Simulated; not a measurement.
# SnSi2H3F: results and run times by method

SnSi2H3F (SMILES F[SiH]=[SnH][SiH]) has 7 atoms, and is taken here as neutral and with spin multiplicity 1. A run at the r²SCAN-D4/def2-SVP level (91 basis functions) needed 1.6 s, on 1 thread of an Intel Xeon 6975P-C (Granite Rapids). Every run below took under ten seconds.

Neighbour distances: Sn–Si 2.49 to 2.63 Å, Si–F 1.63 Å, Sn–H 1.81 Å, Si–H 1.46 to 1.50 Å. Single points, run with an electronic-structure code. Hardware for each run: 1 thread of an Intel Xeon 6975P-C (Granite Rapids).

| Method | Basis | Energy (hartree) | HOMO–LUMO gap (eV) | Wall time | Notes |
| --- | --- | --- | --- | --- | --- |
| r²SCAN-D4 | def2-SVP (91 functions) | −894.59510 | 1.28 | 1.6 s | no search from other starts; core potential |
| HF | STO-3G (53 functions) | −6634.14396 | – | 0.68 s |  |

No cost ratio is given, since the runs differ in settings.

The r²SCAN-D4/def2-SVP run was launched with `dft run input.yaml --threads 1 --pin off --max-ram 2610MiB --events-out events.jsonl --progress --plain --runs-dir runs`.

Each time is the wall time of a single run on a shared host, where other jobs can slow it. The times of the program are those of a development build of December 2026. Unless noted, its times include a search for a lower state from other starts. The results hold for the settings shown, and need not be converged.
